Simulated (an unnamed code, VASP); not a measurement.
# The cost of calculations on CsAgAs

The system is a crystal of composition CsAgAs. A run at the r²SCAN level (6 atoms, 7×7×3 k mesh) finished in 18 min in VASP, with 1 MPI rank on an AMD EPYC (Zen 3).

Starting cell: 6 atoms, space group P6_3/mmc, edges of 4.658, 4.658 and 10.554 Å, angles of 90°, 90° and 120°, 33.04 Å³ per atom. Relaxation of cell and atoms, computed with the unnamed code. Further output: fields on a grid. Settings: plane waves to 420 eV with PAW; a 9×9×4 k mesh; no spin polarisation; PBE. Result: relaxed volume 33.62 Å³/atom, no gap.

Another cell: 6 atoms, space group P6_3/mmc, edges of 4.516, 4.516 and 9.999 Å, angles of 90°, 90° and 60°, 29.44 Å³ per atom. Single point with forces and stress, computed with VASP 6.6.1. Settings: plane waves to 550 eV with PAW (Ag, As, Cs_sv); a 7×7×3 k mesh; no spin polarisation. r²SCAN took 18 min with 1 MPI rank on an AMD EPYC (Zen 3). Result: no gap, pressure 2.7 GPa.

The time of r²SCAN includes a first step with PBE, which took 4.6 min.

Each step of the r²SCAN run was launched with `mpirun -np 1 vasp_std > vasp.out`.

Times are wall-clock times, each measured once on a shared host, where other jobs can slow it. The unnamed code was a development build of December 2026. Results belong to these settings; their convergence is not shown here.
